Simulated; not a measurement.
# OsPt3 at 8 levels of theory: results, times and hardware

OsPt3 has 4 atoms, and is taken here as neutral and with spin multiplicity 3, which need not be its ground state. A run at the RPA@PBE/def2-TZVP level (160 basis functions) finished in 18 s, on 4 threads of an Arm Neoverse V1, building on an earlier run.

Neighbour distances: Os–Pt 2.28 to 2.30 Å. Single points, computed with an electronic-structure code. Settings: def2-TZVP (160 functions); unrestricted; no search from other starts; core potential; started from an earlier run. Each one ran with 4 threads of an Arm Neoverse V1.

| Method | Energy (hartree) | Correlation energy (hartree) | Wall time | Notes |
| --- | --- | --- | --- | --- |
| PBE-D4 | −448.95336 | – | 14 s |  |
| r²SCAN-D4 | −448.93116 | – | 43 s |  |
| PBE0-D4 | −448.64771 | – | 21 s |  |
| r²SCAN0-D4 | −448.60958 | – | 45 s |  |
| ωB97M-V | −448.24586 | – | 90 s |  |
| B2PLYP | −447.96768 | – | 18 s | no frozen orbitals |
| MP2 | −446.75174 | −1.74492 | 12 s | no frozen orbitals |
| RPA@PBE | −447.23145 | −2.48431 | 18 s | no frozen orbitals |

No ratio to PBE-D4 is drawn for the higher levels, because of a start from an earlier run. ⟨S²⟩ of the unrestricted determinant reaches 4.36, against 2.00 for a pure spin state.

The RPA@PBE run was launched with `dft run in.yaml --threads 4 --pin off --events-out ev --progress --plain --max-ram 3916MiB`.

Each time is the wall time of a single run on a host shared with other jobs, which makes it rough. The times of the program are those of a development build of December 2026. The results hold for the settings shown, and need not be converged.
